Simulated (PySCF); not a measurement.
# What ωB97X and PBE0 cost for C4H5O2

C4H5O2 (SMILES C#CCC([O-])O) has 11 atoms, and is taken here with a charge of −1 and with spin multiplicity 1. An NMR calculation at the PBE0/pcSseg-1 level (127 basis functions) finished in 7.8 s in PySCF, on 1 thread of an Arm Neoverse V1.

Neighbour distances: C–O 1.30 to 1.47 Å, C–C 1.22 to 1.58 Å, O–H 0.97 Å, C–H 1.07 to 1.13 Å. NMR calculation, run with PySCF 2.14.0 (with in-house routines). Settings: pcSseg-1 (127 functions); density fitting. PBE0 took 7.8 s on 1 thread of an Arm Neoverse V1. Result: mean C shielding 106.9 ppm, mean H shielding 29.28 ppm, HOMO–LUMO gap 5.59 eV.

The geometry is the same as above. Single point, computed with PySCF 2.14.0 (with in-house routines). Settings: ma-def2-TZVP (240 functions); density fitting; continuum solvent, dimethylsulfoxide. ωB97X-D3(BJ) took 11 s on 1 thread of an Arm Neoverse V1. Result: energy −306.15182 hartree, HOMO–LUMO gap 9.33 eV.

Times are wall-clock times, each measured once on a host shared with other jobs, which makes it rough. The results hold for the settings shown, and need not be converged.
